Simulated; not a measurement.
# How long does r²SCAN take for SnGe26?

The system is a periodic cell of composition SnGe26. A run at the r²SCAN level (54 atoms, 2×2×2 k mesh) finished in 73 s, on 12 threads of an Intel Xeon Gold 6455B (Sapphire Rapids).

Cell: 54 atoms, space group I-4m2, edges of 12.068 Å, angles of 60°, 23.01 Å³ per atom. Single point with analysis of states, computed with an electronic-structure code. Settings: plane waves to 500 eV with PAW; a 2×2×2 k mesh; no spin polarisation. r²SCAN took 73 s on 12 threads of an Intel Xeon Gold 6455B (Sapphire Rapids). Result: gap 0.27 eV.

Starting cell: 54 atoms, space group I-4m2, edges of 12.068 Å, angles of 60°, 23.01 Å³ per atom. Relaxation of the atoms, run with an electronic-structure code. Settings: plane waves to 420 eV with PAW; a 2×2×2 k mesh; no spin polarisation. PBEsol took 45 s on 12 threads of an Intel Xeon Gold 6455B (Sapphire Rapids). Result: no gap.

The r²SCAN run was launched with `dft run input.yaml --threads 12 --pin off --max-ram 24576MiB --backend cpu --events-out ev --progress --plain --runs-dir out`.

Times are wall-clock times, each measured once on a shared host, where other jobs can slow it. The times of the program are those of a development build of December 2026. Gaps are read on the k mesh, which can miss the band edges. Results belong to these settings; their convergence is not shown here.
